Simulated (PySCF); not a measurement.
The cost of calculations on CH10Ga2P2SZn

CH10Ga2P2SZn has 17 atoms, and is taken here as neutral and with spin multiplicity 1. An NMR calculation at the PBE0/pcSseg-1 level (266 basis functions) finished in 85 s in PySCF, on 1 thread of an Arm Neoverse V2. Every run below took under five minutes.

Neighbour distances include: Zn–Ga 3.02 Å, Ga–S 2.19 Å, Ga–P 2.45 to 2.53 Å, Zn–S 2.28 Å. NMR calculations, run with PySCF 2.14.0 (with in-house routines). Settings: density fitting. Each run used 1 thread of an Arm Neoverse V2.

Method     Basis                     Mean C shielding (ppm)  Mean H shielding (ppm)  HOMO–LUMO gap (eV)  Wall time  Notes
BHandHLYP  6-31G (149 functions)     203.2                   30.83                   7.88                34 s       continuum solvent, chloroform
PBE0       pcSseg-1 (266 functions)  185.0                   28.77                   5.61                85 s       also field gradients and fields on a grid

No cost ratio is given, since the runs differ in settings.

Each time is the wall time of a single run on a shared host, where other jobs can slow it. The results hold for the settings shown, and need not be converged.
